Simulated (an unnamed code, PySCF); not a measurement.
C3H6OSSi at 7 levels of theory: results, times and hardware

C3H6OSSi (SMILES C=C(C=O)S[SiH3]) has 12 atoms, and is taken here as neutral and with spin multiplicity 1.

Neighbour distances include: Si–S 2.18 Å, C–S 1.76 Å, C–O 1.21 Å, C–C 1.35 to 1.47 Å. NMR calculations, run with PySCF 2.14.0 (with in-house routines). Settings: pcSseg-1 (146 functions); density fitting.

Method  Mean C shielding (ppm)  Mean H shielding (ppm)  HOMO–LUMO gap (eV)  Wall time  Hardware
KT3     33.6                    25.36                   2.76                21 s       1 thread, Arm Neoverse V1
PBE     19.7                    25.01                   2.63                21 s       1 thread, Arm Neoverse V1
B3LYP   15.6                    25.36                   4.22                14 s       1 thread, Arm Neoverse V1
PBE0    21.4                    25.13                   4.64                11 s       1 thread, Arm Neoverse V2

At the same numerical settings on the same kind of machine, B3LYP took about 0.68 times as long as PBE. A ratio under one can come from fewer iterations or a quieter host. No ratio to PBE is drawn for PBE0, since the runs differ in hardware.

Neighbour distances include: Si–S 2.18 Å, C–S 1.76 Å, C–O 1.21 Å, C–C 1.35 to 1.47 Å. Single points, run with the unnamed code. Hardware for each run: 2 threads of an Intel Xeon.

Method   Basis                       Energy (hartree)  Correlation energy (hartree)  Notes
MP2      def2-TZVPP (292 functions)  −879.51556        −1.00743                      14 frozen orbitals
CCSD(T)  def2-SVP (122 functions)    −878.93825        −0.89368                      14 frozen orbitals

Another geometry was used too. Neighbour distances include: Si–S 2.19 Å, C–S 1.75 Å, C–O 1.21 Å, C–C 1.35 to 1.45 Å. Single point, computed with the unnamed code. Settings: def2-SVP (122 functions); no search from other starts. r²SCAN-D4 result: energy −880.29860 hartree.

The CCSD(T)/def2-SVP run was launched with:
    dft run input.yaml --threads 2 --pin off --max-ram 4350MiB --events-out events.jsonl --progress --plain --runs-dir runs

Each time is the wall time of a single run on a shared host, where other jobs can slow it. The unnamed code was a development build of December 2026. The results hold for the settings shown, and need not be converged.
